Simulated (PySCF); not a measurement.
Timings for C4H11BF2Ge: KT3 and PBE0

C4H11BF2Ge (SMILES C[C](C)(C)[GeH2][B](F)F) has 19 atoms, and is taken here as neutral and with spin multiplicity 1. An NMR calculation at the PBE0/pcSseg-1 level (215 basis functions) needed 77 s in PySCF, on 1 thread of an Arm Neoverse N1. Every run below took under five minutes.

Neighbour distances include: Ge–C 1.99 Å, B–Ge 2.07 Å, B–F 1.32 Å, C–C 1.53 Å. NMR calculations, run with PySCF 2.14.0 (with in-house routines). Settings: pcSseg-1 (215 functions); density fitting. Each run used 1 thread of an Arm Neoverse N1.

Method  Mean C shielding (ppm)  Mean H shielding (ppm)  HOMO–LUMO gap (eV)  Wall time  Notes
KT3     152.2                   29.71                   4.96                92 s
PBE0    155.2                   29.63                   6.79                77 s       continuum solvent, dimethylsulfoxide

No cost ratio is given, since the runs differ in settings.

Times are wall-clock times, each measured once on a shared host, where other jobs can slow it. The results hold for the settings shown, and need not be converged.
